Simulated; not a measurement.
SiOCl2F at 11 levels of theory: results, times and hardware

SiOCl2F has 5 atoms, and is taken here with a charge of −1 and with spin multiplicity 1. A run at the CCSD(T)/def2-SVP level (82 basis functions) needed 4.2 s, on 1 thread of an Arm Neoverse V2. Every run below took under ten seconds.

Neighbour distances: Si–Cl 2.14 Å, Si–F 1.64 Å, Si–O 1.54 Å. Single points, computed with an electronic-structure code. Settings: def2-SVP (82 functions). Each one ran with 1 thread of an Arm Neoverse V2.

Method   Energy (hartree)  Correlation energy (hartree)  Wall time  Notes
PBE      −1384.00893       –                             1.4 s
SVWN5    −1379.43744       –                             0.87 s
r²SCAN   −1384.55496       –                             4.2 s
HF       −1381.95886       –                             0.60 s
B3LYP    −1384.74544       –                             1.9 s
PBE0-D4  −1384.11708       –                             2.1 s
ωB97M-V  −1384.61331       –                             9.6 s
B2PLYP   −1384.15137       –                             3.0 s      17 frozen orbitals
MP2      −1382.68562       −0.72676                      0.83 s     17 frozen orbitals
RPA@PBE  −1383.00341       −1.09420                      2.5 s      17 frozen orbitals
CCSD(T)  −1382.72593       −0.76707                      4.2 s      17 frozen orbitals

On like hardware and at like settings, ωB97M-V took about 6.9 times as long as PBE, B2PLYP about 2.2 times and RPA@PBE about 1.8 times. No ratio to PBE is drawn for MP2 or CCSD(T), because of different settings or a very short run. MP2 gives 95 % of the correlation energy of CCSD(T).

The CCSD(T) run was launched with:
    dft run input.yaml --threads 1 --pin off --max-ram 3480MiB --events-out events.jsonl --progress --plain --runs-dir runs

Times are wall-clock times, each measured once on a host shared with other jobs, which makes it rough. The times of the program are those of a development build of December 2026. Unless noted, its times include a search for a lower state from other starts. Results belong to these settings; their convergence is not shown here.
